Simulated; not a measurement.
# What r²SCAN and CCSD(T) cost for Si3H3F2

Si3H3F2 (SMILES F[Si+]=[Si](F)[SiH3]) has 8 atoms, and is taken here with a charge of +1 and with spin multiplicity 1. A run at the CCSD(T)/def2-SVP level (97 basis functions) needed 21 s, on 1 thread of an AMD EPYC (Zen 3). Every run below took under a minute.

Neighbour distances: Si–Si 2.41 to 2.67 Å, Si–F 1.60 Å, Si–H 1.48 Å. Single points, run with an electronic-structure code. Hardware for each run: 1 thread of an AMD EPYC (Zen 3).

| Method | Basis | Energy (hartree) | Correlation energy (hartree) | HOMO–LUMO gap (eV) | Wall time | Notes |
| --- | --- | --- | --- | --- | --- | --- |
| PBE0 | def2-TZVPD (236 functions) | −1069.28786 | – | 2.98 | 34 s | also forces |
| MP2 | def2-TZVPP (230 functions) | −1068.13130 | −0.80022 | – | 24 s | 17 frozen orbitals |
| CCSD(T) | def2-SVP (97 functions) | −1067.43158 | −0.68173 | – | 21 s | 17 frozen orbitals |

No ratio to PBE0/def2-TZVPD is drawn for MP2/def2-TZVPP or CCSD(T)/def2-SVP, since the runs differ in settings.

Another geometry was used too. Neighbour distances: Si–Si 2.34 to 2.42 Å, Si–F 1.61 to 1.62 Å, Si–H 1.47 Å. Single point, computed with an electronic-structure code. Settings: def2-SVP (97 functions); no search from other starts. r²SCAN-D4 took 5.4 s on 1 thread of an AMD EPYC (Zen 3). Result: energy −1069.09688 hartree, HOMO–LUMO gap 1.45 eV.

The CCSD(T)/def2-SVP run was launched with `dft run input.yaml --threads 1 --pin off --max-ram 2610MiB --events-out events.jsonl --progress --plain --runs-dir runs`.

Times are wall-clock times, each measured once on a host shared with other jobs, which makes it rough. The program was a development build of December 2026, and later builds may differ in speed. Unless noted, its times include a search for a lower state from other starts. Results belong to these settings; their convergence is not shown here.
